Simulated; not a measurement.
# ScPS4: results and run times by method

The system is a crystal of composition ScPS4. A relaxation of cell and atoms at the r²SCAN+rVV10 level (6 atoms, 8×8×4 k mesh) finished in 1.9 min, on 2 threads of an Arm Neoverse V2. Every run below took under five minutes.

Starting cell: 6 atoms, space group C2/m, edges of 6.714, 6.714 and 6.207 Å, angles of 115.5°, 115.5° and 28.5°, 19.95 Å³ per atom. Relaxation of cell and atoms, computed with an electronic-structure code. Settings: plane waves to 500 eV with PAW; an 8×8×4 k mesh; no spin polarisation. r²SCAN+rVV10 took 1.9 min on 2 threads of an Arm Neoverse V2. Result: relaxed volume 19.94 Å³/atom, no gap.

Starting cell: 6 atoms, edges of 6.643, 6.674 and 6.194 Å, angles of 115.6°, 115.7° and 28.7°, 19.66 Å³ per atom. Relaxation of cell and atoms, run with an electronic-structure code. Settings: plane waves to 420 eV with PAW; a 6×6×4 k mesh; no spin polarisation. PBEsol took 65 s on 2 threads of an Arm Neoverse V2. Result: relaxed volume 19.90 Å³/atom, no gap.

The r²SCAN+rVV10 run was launched with `dft run input.yaml --threads 2 --pin off --max-ram 2211MiB --backend cpu --events-out ev --progress --plain --runs-dir out`.

Each time is the wall time of a single run on a host shared with other jobs, which makes it rough. The program was a development build of December 2026, and later builds may differ in speed. Results belong to these settings; their convergence is not shown here.
